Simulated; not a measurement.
# C7H16O at 2 levels of theory: results, times and hardware

C7H16O (SMILES CCCOC(C)CC) has 24 atoms, and is taken here as neutral and with spin multiplicity 1. A run at the r²SCAN-D4/def2-SVP level (192 basis functions) finished in 3.3 s, on 4 threads of an Intel Xeon Platinum 8259CL (Cascade Lake). Every run below took under ten seconds.

Neighbour distances: C–O 1.41 to 1.42 Å, C–C 1.52 to 1.53 Å, C–H 1.09 to 1.10 Å. Single points, computed with an electronic-structure code. Each one ran with 4 threads of an Intel Xeon Platinum 8259CL (Cascade Lake).
- r²SCAN-D4 (def2-SVP, 192 functions; no search from other starts): 3.3 s; energy −351.12800 hartree
- HF (STO-3G, 56 functions): 0.58 s; energy −345.03828 hartree

No cost ratio is given, since the runs differ in settings.

The r²SCAN-D4/def2-SVP run was launched with `dft run input.yaml --threads 4 --pin off --max-ram 8700MiB --events-out events.jsonl --progress --plain --runs-dir runs`.

Each time is the wall time of a single run on a shared host, where other jobs can slow it. The times of the program are those of a development build of December 2026. Unless noted, its times include a search for a lower state from other starts. Results belong to these settings; their convergence is not shown here.
